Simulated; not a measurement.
# The cost of calculations on C3H4S

C3H4S (SMILES C#CSC) has 8 atoms, and is taken here as neutral and with spin multiplicity 1. A run at the CCSD(T)/def2-TZVPP level (191 basis functions) finished in 47 s, on 2 threads of an Arm Neoverse V1. Every run below took under a minute.

Neighbour distances: C–S 1.67 to 1.81 Å, C–C 1.21 Å, C–H 1.06 to 1.09 Å. Single points, run with an electronic-structure code. Hardware for each run: 2 threads of an Arm Neoverse V1.

| Method | Basis | Energy (hartree) | Correlation energy (hartree) | HOMO–LUMO gap (eV) | Dipole (D) | Wall time | Notes |
| --- | --- | --- | --- | --- | --- | --- | --- |
| LDA | def2-TZVPP (191 functions) | −512.42822 | – | 4.14 | – | 1.1 s |  |
| BLYP-D4 | def2-TZVPP (191 functions) | −514.85892 | – | 4.19 | – | 2.0 s |  |
| B97M-V | def2-TZVPP (191 functions) | −514.79789 | – | 4.77 | – | 9.0 s |  |
| r²SCAN-D4 | def2-TZVPP (191 functions) | −514.79667 | – | 4.67 | 1.66 | 4.3 s | also forces |
| BHLYP-D4 | def2-TZVPP (191 functions) | −514.82468 | – | 8.35 | – | 2.7 s |  |
| HSE06-D4 | def2-TZVPP (191 functions) | −514.60026 | – | 5.54 | – | 2.9 s |  |
| PBE0-D4 | def2-TZVPP (191 functions) | −514.61480 | – | 6.32 | – | 2.4 s |  |
| PBE-QIDH | def2-TZVPP (191 functions) | −514.50450 | – | – | – | 4.7 s | 8 frozen orbitals |
| MP2 | def2-QZVPP (361 functions) | −514.15927 | −0.69893 | – | – | 16 s | 8 frozen orbitals |
| RPA@PBE | def2-TZVPP (191 functions) | −514.47431 | −1.07178 | – | – | 4.1 s | 8 frozen orbitals |
| CCSD(T) | def2-TZVPP (191 functions) | −514.16299 | −0.71894 | – | – | 47 s | 8 frozen orbitals |

At the same numerical settings on the same kind of machine, PBE-QIDH/def2-TZVPP took about 4.1 times as long as LDA/def2-TZVPP, RPA@PBE/def2-TZVPP about 3.6 times and CCSD(T)/def2-TZVPP about 40 times. No ratio to LDA/def2-TZVPP is drawn for r²SCAN-D4/def2-TZVPP or MP2/def2-QZVPP, since the runs differ in settings.

Neighbour distances at the start: C–S 1.72 to 1.78 Å, C–C 1.24 Å, C–H 1.03 to 1.13 Å. Geometry optimisations, run with an electronic-structure code.

| Method | Basis | Energy (hartree) | Dipole (D) | Wall time | Hardware | Notes |
| --- | --- | --- | --- | --- | --- | --- |
| PBE-D4 | def2-SVP (80 functions) | −514.30016 | 1.59 | 6.0 s | 2 threads, Arm Neoverse V1 |  |
| r²SCAN | STO-3G (28 functions) | −508.92762 | 1.27 | 7.5 s | 1 thread, Arm Neoverse V1 | no search from other starts |
| PBE0 | def2-mTZVP (91 functions) | −514.58663 | 1.69 | 11 s | 2 threads, Intel Xeon Platinum 8488C (Sapphire Rapids) | unrestricted |

No ratio to PBE-D4/def2-SVP is drawn for r²SCAN/STO-3G or PBE0/def2-mTZVP, since the runs differ in hardware and settings.

The CCSD(T)/def2-TZVPP run was launched with `dft run in.yaml --threads 2 --pin off --events-out ev --progress --plain --max-ram 4352MiB`.

Times are wall-clock times, each measured once on a shared host, where other jobs can slow it. The program was a development build of December 2026, and later builds may differ in speed. Unless noted, its times include a search for a lower state from other starts. The results hold for the settings shown, and need not be converged.
